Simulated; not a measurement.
# How long does r²SCAN take for Os2AlSi2?

The system is a crystal of composition Os2AlSi2. A relaxation of cell and atoms at the r²SCAN level (5 atoms, 8×8×8 k mesh) took 2.1 min, on 1 thread of an Arm Neoverse V1. Every run below took under five minutes.

Starting cell: 5 atoms, space group I4/mmm, edges of 5.258 Å, angles of 136.6°, 136.6° and 63°, 13.53 Å³ per atom. Relaxation of cell and atoms, run with an electronic-structure code. Settings: plane waves to 500 eV with PAW; an 8×8×8 k mesh; no spin polarisation. r²SCAN took 2.1 min on 1 thread of an Arm Neoverse V1. Result: relaxed volume 15.40 Å³/atom, no gap.

Starting cell: 5 atoms, space group I4/mmm, edges of 5.253 Å, angles of 137°, 137° and 62.4°, 13.31 Å³ per atom. Relaxation of cell and atoms, computed with an electronic-structure code. Settings: plane waves to 420 eV with PAW; an 8×8×8 k mesh; no spin polarisation. PBEsol took 37 s on 1 thread of an Arm Neoverse V2. Result: relaxed volume 15.31 Å³/atom, no gap.

The r²SCAN run was launched with `dft run input.yaml --threads 1 --pin off --max-ram 2560MiB --backend cpu --events-out ev --progress --plain --runs-dir out`.

Each time is the wall time of a single run on a shared host, where other jobs can slow it. The times of the program are those of a development build of December 2026. The results hold for the settings shown, and need not be converged.
